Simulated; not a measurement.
# Timings for LiRhZn2: PBE and r²SCAN

The system is a crystal of composition LiRhZn2. A relaxation of cell and atoms at the r²SCAN level (4 atoms, 14×14×14 k mesh) needed 73 s, on 1 thread of an Arm Neoverse V2. Every run below took under five minutes.

Starting cell: 4 atoms, space group Fm-3m, edges of 4.263 Å, angles of 60°, 13.69 Å³ per atom. Relaxation of cell and atoms, computed with an electronic-structure code. Settings: plane waves to 500 eV with PAW; a 14×14×14 k mesh; no spin polarisation. r²SCAN took 73 s on 1 thread of an Arm Neoverse V2. Result: relaxed volume 13.22 Å³/atom, no gap.

Starting cell: 4 atoms, space group Fm-3m, edges of 4.216 Å, angles of 60°, 13.25 Å³ per atom. Relaxation of cell and atoms, computed with an electronic-structure code. Settings: plane waves to 420 eV with PAW; a 6×6×6 k mesh; no spin polarisation. PBE took 4.6 s on 1 thread of an Arm Neoverse V2. Result: relaxed volume 13.69 Å³/atom, no gap.

The r²SCAN run was launched with `dft run input.yaml --threads 1 --pin off --max-ram 2560MiB --backend cpu --events-out ev --progress --plain --runs-dir out`.

Times are wall-clock times, each measured once on a host shared with other jobs, which makes it rough. The times of the program are those of a development build of December 2026. The results hold for the settings shown, and need not be converged.
